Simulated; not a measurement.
The cost of calculations on C2H4ClFOSi

C2H4ClFOSi (SMILES C[SiH]1OC1(F)Cl) has 10 atoms, and is taken here as neutral and with spin multiplicity 1. A run at the CCSD(T)/def2-TZVPP level (264 basis functions) took 3.2 min, on 4 threads of an Intel Xeon Platinum 8259CL (Cascade Lake). Every run below took under five minutes.

Neighbour distances include: C–Cl 1.76 Å, Si–O 1.69 Å, Si–C 1.82 to 1.84 Å, C–F 1.35 Å. Single points, computed with an electronic-structure code. Each run used 4 threads of an Intel Xeon Platinum 8259CL (Cascade Lake).

Method        Basis                       Energy (hartree)  Correlation energy (hartree)  HOMO–LUMO gap (eV)  Dipole (D)  Wall time  Notes
LDA           def2-TZVPP (264 functions)  −998.98497        –                             4.65                –           2.2 s
revPBE-D4     def2-TZVPP (264 functions)  −1003.31246       –                             4.71                –           3.4 s
B97M-V        def2-TZVPP (264 functions)  −1003.26128       –                             5.19                –           10 s
r²SCAN-D4     def2-TZVPP (264 functions)  −1003.33610       –                             5.19                4.10        6.0 s      also forces
CAM-B3LYP-D4  def2-TZVPP (264 functions)  −1003.44765       –                             9.22                –           6.0 s
HSE06-D4      def2-TZVPP (264 functions)  −1002.95089       –                             6.05                –           6.5 s
PBE0-D4       def2-TZVPP (264 functions)  −1002.97710       –                             6.83                –           6.5 s
B2PLYP        def2-TZVPP (264 functions)  −1003.08735       –                             –                   –           10 s       14 frozen orbitals
MP2           def2-QZVPP (488 functions)  −1002.16587       −1.21608                      –                   –           30 s       14 frozen orbitals
RPA@PBE       def2-TZVPP (264 functions)  −1002.62197       −1.78508                      –                   –           8.5 s      14 frozen orbitals
CCSD(T)       def2-TZVPP (264 functions)  −1002.12451       −1.20814                      –                   –           3.2 min    14 frozen orbitals

On like hardware and at like settings, B2PLYP/def2-TZVPP took about 4.6 times as long as LDA/def2-TZVPP, RPA@PBE/def2-TZVPP about 3.9 times and CCSD(T)/def2-TZVPP about 89 times. No ratio to LDA/def2-TZVPP is drawn for r²SCAN-D4/def2-TZVPP or MP2/def2-QZVPP, since the runs differ in settings.

The CCSD(T)/def2-TZVPP run was launched with:
    dft run in.yaml --threads 4 --pin off --events-out ev --progress --plain --max-ram 10444MiB

Times are wall-clock times, each measured once on a host shared with other jobs, which makes it rough. The times of the program are those of a development build of December 2026. Unless noted, its times include a search for a lower state from other starts. The results hold for the settings shown, and need not be converged.
